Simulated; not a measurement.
# C2H5CuO2: results and run times by method

C2H5CuO2 (SMILES CC(O)=[O+][CuH-]) has 10 atoms, and is taken here as neutral and with spin multiplicity 1. A run at the CCSD(T)/def2-SVP level (112 basis functions) needed 13 s, on 2 threads of an Intel Xeon 6975P-C (Granite Rapids).

Neighbour distances include: Cu–O 1.96 Å, C–O 1.22 to 1.32 Å, C–C 1.49 Å, Cu–H 1.49 Å. Single points, computed with an electronic-structure code. Hardware for each run: 2 threads of an Intel Xeon 6975P-C (Granite Rapids).

| Method | Basis | Energy (hartree) | Correlation energy (hartree) | HOMO–LUMO gap (eV) | Dipole (D) | Wall time | Notes |
| --- | --- | --- | --- | --- | --- | --- | --- |
| PBE0 | def2-TZVPD (247 functions) | −1869.80626 | – | 4.36 | 6.67 | 6.0 s | also forces |
| MP2 | def2-TZVPP (258 functions) | −1869.10213 | −1.69378 | – | – | 5.1 s | 9 frozen orbitals |
| CCSD(T) | def2-SVP (112 functions) | −1867.97982 | −1.07384 | – | – | 13 s | 9 frozen orbitals |

No ratio to PBE0/def2-TZVPD is drawn for MP2/def2-TZVPP or CCSD(T)/def2-SVP, since the runs differ in settings.

Another geometry was used too. Neighbour distances include: Cu–O 1.85 Å, C–O 1.23 to 1.33 Å, C–C 1.49 Å, Cu–H 1.43 Å. Single point, computed with an electronic-structure code. Settings: def2-SVP (112 functions); no search from other starts. r²SCAN-D4 took 1.0 s on 2 threads of an Intel Xeon 6975P-C (Granite Rapids). Result: energy −1869.65843 hartree.

The CCSD(T)/def2-SVP run was launched with `dft run input.yaml --threads 2 --pin off --max-ram 4350MiB --events-out events.jsonl --progress --plain --runs-dir runs`.

Times are wall-clock times, each measured once on a shared host, where other jobs can slow it. The times of the program are those of a development build of December 2026. Unless noted, its times include a search for a lower state from other starts. Results belong to these settings; their convergence is not shown here.
